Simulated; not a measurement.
Zn4Se5 at 2 levels of theory: results, times and hardware

Zn4Se5 has 9 atoms, and is taken here with a charge of −1 and with spin multiplicity 2. A run at the r²SCAN-D4/def2-SVP level (284 basis functions) took 38 s, on 4 threads of an Arm Neoverse V2, building on an earlier run. Every run below took under a minute.

Neighbour distances: Zn–Se 2.32 to 2.61 Å, Zn–Zn 2.76 to 2.92 Å. Single points, computed with an electronic-structure code. Settings: unrestricted; no search from other starts; started from an earlier run. Each run used 4 threads of an Arm Neoverse V2.

Method     Basis                      Energy (hartree)  Wall time  Notes
PBE-D4     def2-SVPD (341 functions)  −19120.54210      27 s
r²SCAN-D4  def2-SVP (284 functions)   −19123.30781      38 s       also forces

No ratio is drawn from the two times, since the runs differ in settings.

The r²SCAN-D4/def2-SVP run was launched with:
    dft run in.yaml --threads 4 --pin off --events-out ev --progress --plain --max-ram 6963MiB

Each time is the wall time of a single run on a shared host, where other jobs can slow it. The program was a development build of December 2026, and later builds may differ in speed. Results belong to these settings; their convergence is not shown here.
